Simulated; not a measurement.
# How long does PBE0 take for CH2GeNSb?

CH2GeNSb (SMILES N[C]1=[Ge]=[Sb]1) has 6 atoms, and is taken here as neutral and with spin multiplicity 3, which need not be its ground state. A run at the PBE0/def2-TZVPD level (202 basis functions) needed 58 s, on 1 thread of an Intel Xeon Platinum 8488C (Sapphire Rapids). Every run below took under a minute.

Neighbour distances include: Ge–Sb 2.59 Å, C–Sb 2.09 Å, Ge–C 1.95 Å, C–N 1.32 Å. Single point, run with an electronic-structure code. Settings: def2-TZVPD (202 functions); unrestricted; core potential. PBE0 took 58 s on 1 thread of an Intel Xeon Platinum 8488C (Sapphire Rapids). Result: energy −2410.91046 hartree.

Another geometry was used too. Neighbour distances include: Ge–Sb 2.57 Å, C–Sb 2.05 Å, Ge–C 1.89 Å, C–N 1.35 Å. Single point, run with an electronic-structure code. Settings: def2-SVP (96 functions); unrestricted; no search from other starts; core potential. r²SCAN-D4 took 8.7 s on 1 thread of an Intel Xeon Platinum 8488C (Sapphire Rapids). Result: energy −2410.93433 hartree.

The PBE0/def2-TZVPD run was launched with `dft run input.yaml --threads 1 --pin off --max-ram 2610MiB --events-out events.jsonl --progress --plain --runs-dir runs`.

Each time is the wall time of a single run on a shared host, where other jobs can slow it. The program was a development build of December 2026, and later builds may differ in speed. Unless noted, its times include a search for a lower state from other starts. Results belong to these settings; their convergence is not shown here.
